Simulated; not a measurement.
# Timings for CH2Ti: PBE, CCSDT(Q) and more

CH2Ti has 4 atoms, and is taken here with a charge of +1 and with spin multiplicity 4, which need not be its ground state. A run at the CCSDT(Q)/def2-TZVPP level (123 basis functions) took 2.3 min, on one NVIDIA H100 GPU and 2 threads of an AMD EPYC 7R13 (Zen 3).

Neighbour distances: Ti–C 1.86 Å, C–H 1.09 Å. Single points, computed with an electronic-structure code. Settings: def2-TZVPP (123 functions); unrestricted.

| Method | Energy (hartree) | Correlation energy (hartree) | Wall time | Hardware | Notes |
| --- | --- | --- | --- | --- | --- |
| PBE | −888.10026 | – | 17 s | 1 × NVIDIA H100 + 2 threads, AMD EPYC 7R13 (Zen 3) |  |
| r²SCAN | −888.32989 | – | 30 s | 1 × NVIDIA H100 + 2 threads, AMD EPYC 7R13 (Zen 3) | also forces |
| HF | −887.15830 | – | 36 s | 1 thread, AMD EPYC 7R13 (Zen 3) |  |
| B3LYP | −888.40246 | – | 16 s | 1 × NVIDIA H100 + 2 threads, AMD EPYC 7R13 (Zen 3) |  |
| HSE06 | −888.12464 | – | 15 s | 1 × NVIDIA H100 + 2 threads, AMD EPYC 7R13 (Zen 3) |  |
| ωB97M-V | −888.30243 | – | 13 s | 1 × NVIDIA H100 + 2 threads, AMD EPYC 7R13 (Zen 3) | also forces |
| B2PLYP | −888.09357 | – | 23 s | 1 × NVIDIA H100 + 2 threads, AMD EPYC 7R13 (Zen 3) | 10 frozen orbitals |
| RPA@PBE | −887.51563 | −0.40995 | 33 s | 1 × NVIDIA H100 + 2 threads, AMD EPYC 7R13 (Zen 3) | 10 frozen orbitals |
| CCSD(T) | −887.37841 | −0.22010 | 70 s | 1 × NVIDIA H100 + 2 threads, AMD EPYC 7R13 (Zen 3) | 10 frozen orbitals; also forces |
| CCSDT(Q) | −887.38008 | −0.22177 | 2.3 min | 1 × NVIDIA H100 + 2 threads, AMD EPYC 7R13 (Zen 3) | 10 frozen orbitals |

No ratio to PBE is drawn for the higher levels, because of different settings or searches for a lower state. CCSDT(Q) lies 1.67 millihartree below CCSD(T).

The CCSDT(Q) run was launched with `dft run in.yaml --threads 2 --pin off --events-out ev --progress --plain --max-ram 24576MiB --backend cuda --devices 0, --max-vram 18GiB`.

Times are wall-clock times, each measured once on a host shared with other jobs, which makes it rough. Other jobs may have used the GPU too. The program was a development build of December 2026, and later builds may differ in speed. Unless noted, its times include a search for a lower state from other starts. The results hold for the settings shown, and need not be converged.
